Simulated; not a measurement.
# How long does CCSD(T) take for C2H7NO2Si?

C2H7NO2Si (SMILES C[SiH](O)C(N)=O) has 13 atoms, and is taken here as neutral and with spin multiplicity 1. A run at the CCSD(T)/def2-TZVPP level (295 basis functions) took 13 s, on one NVIDIA H100 GPU and 2 threads of an AMD EPYC 7R13 (Zen 3). Every run below took under a minute.

Neighbour distances include: Si–O 1.64 Å, Si–C 1.86 to 1.93 Å, C–O 1.23 Å, C–N 1.35 Å. Single points, run with an electronic-structure code. Hardware for each run: one NVIDIA H100 GPU and 2 threads of an AMD EPYC 7R13 (Zen 3).

| Method | Basis | Energy (hartree) | Correlation energy (hartree) | HOMO–LUMO gap (eV) | Dipole (D) | Wall time | Notes |
| --- | --- | --- | --- | --- | --- | --- | --- |
| PBE-D4 | def2-TZVPP (295 functions) | −574.86148 | – | 4.48 | 3.92 | 4.4 s | also forces |
| r²SCAN-D4 | def2-TZVPP (295 functions) | −575.15771 | – | 4.94 | 4.00 | 7.0 s | also forces |
| PBE0-D4 | def2-TZVPP (295 functions) | −574.89661 | – | 6.98 | – | 5.5 s |  |
| ωB97M-V | def2-TZVPP (295 functions) | −575.20738 | – | 11.36 | 4.02 | 11 s | also forces |
| ωB97X-V | def2-TZVPP (295 functions) | −575.19236 | – | 11.65 | – | 15 s |  |
| B2PLYP | def2-TZVPP (295 functions) | −574.99943 | – | – | – | 9.5 s | 10 frozen orbitals |
| MP2 | def2-QZVPP (565 functions) | −574.37380 | −1.21917 | – | – | 12 s | 10 frozen orbitals |
| CCSD(T) | def2-TZVPP (295 functions) | −574.34805 | −1.21587 | – | – | 13 s | 10 frozen orbitals |

No ratio to PBE-D4/def2-TZVPP is drawn for the higher levels, because of different settings or a GPU on a shared host.

The CCSD(T)/def2-TZVPP run was launched with `dft run in.yaml --threads 2 --pin off --events-out ev --progress --plain --max-ram 32768MiB --backend cuda --devices 0, --max-vram 18GiB`.

Times are wall-clock times, each measured once on a shared host, where other jobs can slow it. Other jobs may have used the GPU too. The times of the program are those of a development build of December 2026. Unless noted, its times include a search for a lower state from other starts. Results belong to these settings; their convergence is not shown here.
